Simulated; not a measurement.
# Timings for CH5GaMgSe: HF and r²SCAN

CH5GaMgSe has 9 atoms, and is taken here as neutral and with spin multiplicity 3, which need not be its ground state. A run at the r²SCAN-D4/def2-SVP level (121 basis functions) took 6.9 s, on 2 threads of an Arm Neoverse V2.

Neighbour distances include: Ga–Se 2.56 Å, Mg–Se 2.74 Å, Mg–Ga 3.15 Å, Ga–C 2.18 Å. Single points, computed with an electronic-structure code. Settings: unrestricted. Each one ran with 2 threads of an Arm Neoverse V2.

| Method | Basis | Energy (hartree) | Wall time | Notes |
| --- | --- | --- | --- | --- |
| r²SCAN-D4 | def2-SVP (121 functions) | −4566.83977 | 6.9 s | no search from other starts |
| HF | STO-3G (55 functions) | −4511.93130 | 6.9 s |  |

No cost ratio is given, since the runs differ in settings. ⟨S²⟩ of the unrestricted determinant reaches 2.26, against 2.00 for a pure spin state.

The r²SCAN-D4/def2-SVP run was launched with `dft run input.yaml --threads 2 --pin off --max-ram 4350MiB --events-out events.jsonl --progress --plain --runs-dir runs`.

Each time is the wall time of a single run on a host shared with other jobs, which makes it rough. The program was a development build of December 2026, and later builds may differ in speed. Unless noted, its times include a search for a lower state from other starts. Results belong to these settings; their convergence is not shown here.
